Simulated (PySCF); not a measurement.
How long does B3LYP take for C6H11Cl?

C6H11Cl (SMILES CCC=C(Cl)CC) has 18 atoms, and is taken here as neutral and with spin multiplicity 1. An NMR calculation at the B3LYP/pcSseg-1 level (181 basis functions) finished in 25 s in PySCF, on 1 thread of an Intel Xeon Platinum 8488C (Sapphire Rapids).

Neighbour distances: C–Cl 1.73 Å, C–C 1.33 to 1.53 Å, C–H 1.09 to 1.10 Å. Single points, run with PySCF 2.14.0 (with in-house routines). Settings: density fitting. Hardware for each run: 1 thread of an Intel Xeon Platinum 8488C (Sapphire Rapids).

Method  Basis                     Energy (hartree)  HOMO–LUMO gap (eV)  Dipole (D)  Wall time  Notes
revPBE  6-311G** (200 functions)  −695.36308        5.16                2.03        14 s       continuum solvent, tetrahydrofuran
TPSS    pcseg-1 (157 functions)   −695.45125        5.34                1.97        15 s       continuum solvent, chloroform

No ratio is drawn from the two times, since the runs differ in settings.

Another geometry was used too. Neighbour distances: C–Cl 1.74 Å, C–C 1.32 to 1.53 Å, C–H 1.08 to 1.09 Å. NMR calculation, computed with PySCF 2.14.0 (with in-house routines). Settings: pcSseg-1 (181 functions); density fitting. B3LYP took 25 s on 1 thread of an Intel Xeon Platinum 8488C (Sapphire Rapids). Result: mean C shielding 117.0 ppm, mean H shielding 29.86 ppm, HOMO–LUMO gap 6.79 eV.

Times are wall-clock times, each measured once on a shared host, where other jobs can slow it. The results hold for the settings shown, and need not be converged.
